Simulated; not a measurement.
# In16SbAs15: results and run times by method

The system is a periodic cell of composition In16SbAs15. A run at the HSE06 level (64 atoms, 1×1×1 k mesh) took 61 s, on one NVIDIA H100 GPU and 11 threads of an AMD EPYC 7R13 (Zen 3).

Cell: 64 atoms, edges of 12.226 Å, angles of 90°, 28.55 Å³ per atom. Single points with forces, populations and analysis of states, run with an electronic-structure code. Settings: a 1×1×1 k mesh; no spin polarisation. Hardware for each run: one NVIDIA H100 GPU and 11 threads of an AMD EPYC 7R13 (Zen 3).
- PBE (plane waves to 420 eV with PAW; also fields on a grid): 10 s; no gap, largest force 0.136 eV/Å
- r²SCAN (plane waves to 500 eV with PAW; also fields on a grid): 12 s; gap 0.07 eV, largest force 0.040 eV/Å
- HSE06 (plane waves to 420 eV with PAW): 61 s; gap 0.41 eV, largest force 0.073 eV/Å

No ratio to PBE is drawn for r²SCAN or HSE06, since the runs differ in settings. HSE06 gives a gap of 0.41 eV where PBE gives none.

The HSE06 run was launched with `dft run in.yaml --threads 11 --pin off --max-ram 161500MiB --runs-dir r --events-out ev --progress --plain --backend cuda --devices 0, --max-vram 75GiB`.

Times are wall-clock times, each measured once on a host shared with other jobs, which makes it rough. Other jobs may have used the GPU too. The program was a development build of December 2026, and later builds may differ in speed. Gaps are read on the k mesh, which can miss the band edges. The 1×1×1 mesh is coarse, and a denser one would cost more. Results belong to these settings; their convergence is not shown here.
